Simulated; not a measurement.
Timings for C2H4CuNO: PBE, CCSD(T) and more

C2H4CuNO has 9 atoms, and is taken here as neutral and with spin multiplicity 1. A run at the CCSD(T)/def2-TZVP level (193 basis functions) took 81 s, on 4 threads of an Arm Neoverse V1, building on an earlier run. Every run below took under five minutes.

Neighbour distances include: Cu–O 1.78 Å, Cu–C 1.80 Å, C–N 1.17 to 1.40 Å, O–H 0.96 Å. Single points, run with an electronic-structure code. Settings: no search from other starts.

Method     Basis                      Energy (hartree)  Correlation energy (hartree)  HOMO–LUMO gap (eV)  Wall time  Hardware                                        Notes
BLYP-D4    def2-TZVP (193 functions)  −1849.27859       –                             3.03                2.3 s      4 threads, Arm Neoverse V1                      started from an earlier run
PBE-D4     def2-TZVP (193 functions)  −1848.73938       –                             3.03                1.9 s      4 threads, Arm Neoverse V1                      started from an earlier run
B97M-V     def2-TZVP (193 functions)  −1848.84137       –                             3.43                9.0 s      4 threads, Arm Neoverse V1                      started from an earlier run
r²SCAN-D4  def2-TZVP (193 functions)  −1849.09256       –                             3.41                3.8 s      4 threads, Arm Neoverse V1                      started from an earlier run
HF         6-31G (71 functions)       −1845.91190       –                             11.22               0.40 s     4 threads, Arm Neoverse V1
BHLYP-D4   def2-TZVP (193 functions)  −1849.02077       –                             7.58                3.0 s      4 threads, Arm Neoverse V1                      started from an earlier run
ωB97M-V    def2-TZVP (193 functions)  −1849.04019       –                             9.70                8.0 s      4 threads, Arm Neoverse V1                      started from an earlier run
ωB97X-V    def2-TZVP (193 functions)  −1848.97673       –                             9.83                7.0 s      4 threads, Arm Neoverse V1                      started from an earlier run
MP2        def2-TZVP (193 functions)  −1847.60141       −1.23246                      –                   2.2 s      2 threads, Intel Xeon 6975P-C (Granite Rapids)  13 frozen orbitals; started from an earlier run
RPA@PBE    def2-TZVP (193 functions)  −1848.01979       −1.75143                      –                   4.1 s      4 threads, Arm Neoverse V1                      13 frozen orbitals; started from an earlier run
CCSD(T)    def2-TZVP (193 functions)  −1847.59528       −1.22634                      –                   81 s       4 threads, Arm Neoverse V1                      13 frozen orbitals; started from an earlier run

No ratio to PBE-D4/def2-TZVP is drawn for the higher levels, because of different hardware or a start from an earlier run. MP2/def2-TZVP gives 100 % of the correlation energy of CCSD(T)/def2-TZVP.

The CCSD(T)/def2-TZVP run was launched with:
    dft run in.yaml --threads 4 --pin off --events-out ev --progress --plain --max-ram 3916MiB

Times are wall-clock times, each measured once on a host shared with other jobs, which makes it rough. The times of the program are those of a development build of December 2026. Results belong to these settings; their convergence is not shown here.
